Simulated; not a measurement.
# C2O2: results and run times by method

C2O2 (SMILES O=C1[C]O1) has 4 atoms, and is taken here as neutral and with spin multiplicity 1. A run at the r²SCAN-D4/def2-SVP level (56 basis functions) finished in 0.72 s, on 2 threads of an Arm Neoverse V2. Every run below took under ten seconds.

Neighbour distances: C–O 1.17 to 1.39 Å, C–C 1.42 Å. Single points, computed with an electronic-structure code. Hardware for each run: 2 threads of an Arm Neoverse V2.

| Method | Basis | Energy (hartree) | Wall time | Notes |
| --- | --- | --- | --- | --- |
| r²SCAN-D4 | def2-SVP (56 functions) | −226.20807 | 0.72 s | no search from other starts |
| HF | STO-3G (20 functions) | −222.30490 | 0.06 s |  |

No cost ratio is given, since the runs differ in settings.

The r²SCAN-D4/def2-SVP run was launched with `dft run input.yaml --threads 2 --pin off --max-ram 4350MiB --events-out events.jsonl --progress --plain --runs-dir runs`.

Times are wall-clock times, each measured once on a host shared with other jobs, which makes it rough. The program was a development build of December 2026, and later builds may differ in speed. Unless noted, its times include a search for a lower state from other starts. Results belong to these settings; their convergence is not shown here.
